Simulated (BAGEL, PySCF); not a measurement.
# Timings for CBF2O: HF, RPA@TPSS and more

CBF2O (SMILES [O+]#CB(F)F) has 5 atoms, and is taken here with a charge of +1 and with spin multiplicity 1. A run at the RPA@TPSS/DZVP level (75 basis functions) needed 7.5 s in PySCF, on 1 thread of an Intel Xeon 6975P-C (Granite Rapids). Every run below took under a minute.

Neighbour distances: C–O 1.10 Å, B–F 1.27 Å, B–C 1.66 Å. Single points, computed with BAGEL 1.2.2. Settings: aug-cc-pVDZ (115 functions); density fitting with qzvpp-jkfit. Hardware for each run: 1 thread of an Intel Xeon Platinum 8488C (Sapphire Rapids).

| Method | Energy (hartree) | HOMO–LUMO gap (eV) | Wall time |
| --- | --- | --- | --- |
| HF | −336.13306 | 18.92 | 2.4 s |
| B3LYP | −337.66463 | 8.46 | 12 s |
| PBE0 | −337.31503 | 9.09 | 12 s |

No ratio to HF is drawn for B3LYP or PBE0, because of a very short run.

The geometry is the same as above. Single point, run with PySCF 2.14.0. Settings: DZVP (75 functions); density fitting with aug-cc-pvtz-jkfit; Cartesian functions. RPA@TPSS (1 frozen orbital) took 7.5 s on 1 thread of an Intel Xeon 6975P-C (Granite Rapids). Result: energy −337.10686 hartree.

The RPA@TPSS/DZVP run was launched with `OMP_NUM_THREADS=1 python calc.py`.

Each time is the wall time of a single run on a host shared with other jobs, which makes it rough. Results belong to these settings; their convergence is not shown here.
